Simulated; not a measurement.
# Cu4O at 8 levels of theory: results, times and hardware

Cu4O has 5 atoms, and is taken here as neutral and with spin multiplicity 5, which need not be its ground state. A run at the CCSD(T)/def2-SVP level (138 basis functions) finished in 1.9 min, on 4 threads of an Arm Neoverse V2, building on an earlier run. Every run below took under five minutes.

Neighbour distances: Cu–Cu 2.36 to 2.68 Å, Cu–O 1.92 to 1.95 Å. Single points, run with an electronic-structure code. Settings: unrestricted; no search from other starts. Each run used 4 threads of an Arm Neoverse V2.

| Method | Basis | Energy (hartree) | Correlation energy (hartree) | Wall time | Notes |
| --- | --- | --- | --- | --- | --- |
| BLYP-D4 | def2-TZVP (211 functions) | −6637.72681 | – | 22 s | started from an earlier run |
| PBE-D4 | def2-TZVP (211 functions) | −6636.29490 | – | 22 s | started from an earlier run |
| r²SCAN-D4 | def2-TZVP (211 functions) | −6637.24711 | – | 56 s | started from an earlier run |
| HF | 6-31G (117 functions) | −6629.40044 | – | 7.0 s |  |
| B3LYP-D4 | def2-TZVP (211 functions) | −6637.49422 | – | 30 s | started from an earlier run |
| PBE0-D4 | def2-TZVP (211 functions) | −6636.23243 | – | 32 s | started from an earlier run |
| MP2 | def2-TZVP (211 functions) | −6632.42528 | −1.86979 | 38 s | 37 frozen orbitals; started from an earlier run |
| CCSD(T) | def2-SVP (138 functions) | −6630.87574 | −1.33678 | 1.9 min | 37 frozen orbitals; started from an earlier run |

No ratio to PBE-D4/def2-TZVP is drawn for the higher levels, because of different settings or a start from an earlier run. ⟨S²⟩ of the unrestricted determinant reaches 6.18, against 6.00 for a pure spin state. The T1 diagnostic reaches 0.062, so coupled cluster is less dependable here than usual.

The CCSD(T)/def2-SVP run was launched with `dft run in.yaml --threads 4 --pin off --events-out ev --progress --plain --max-ram 4787MiB`.

Each time is the wall time of a single run on a shared host, where other jobs can slow it. The times of the program are those of a development build of December 2026. The results hold for the settings shown, and need not be converged.
